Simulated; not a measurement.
# What HF and r²SCAN cost for C3H5Be

C3H5Be (SMILES [Be][CH]1CC1) has 9 atoms, and is taken here as neutral and with spin multiplicity 2. A run at the r²SCAN-D4/def2-SVP level (76 basis functions) took 4.8 s, on 1 thread of an Intel Xeon Platinum 8375C (Ice Lake). Every run below took under ten seconds.

Neighbour distances: C–C 1.49 to 1.51 Å, Be–C 1.68 Å, C–H 1.08 to 1.09 Å. Single points, run with an electronic-structure code. Settings: unrestricted. Each one ran with 1 thread of an Intel Xeon Platinum 8375C (Ice Lake).
- r²SCAN-D4 (def2-SVP, 76 functions; no search from other starts): 4.8 s; energy −131.77594 hartree
- HF (STO-3G, 25 functions): 0.22 s; energy −129.45661 hartree

No ratio is drawn from the two times, since the runs differ in settings.

The r²SCAN-D4/def2-SVP run was launched with `dft run input.yaml --threads 1 --pin off --max-ram 2610MiB --events-out events.jsonl --progress --plain --runs-dir runs`.

Times are wall-clock times, each measured once on a host shared with other jobs, which makes it rough. The program was a development build of December 2026, and later builds may differ in speed. Unless noted, its times include a search for a lower state from other starts. Results belong to these settings; their convergence is not shown here.
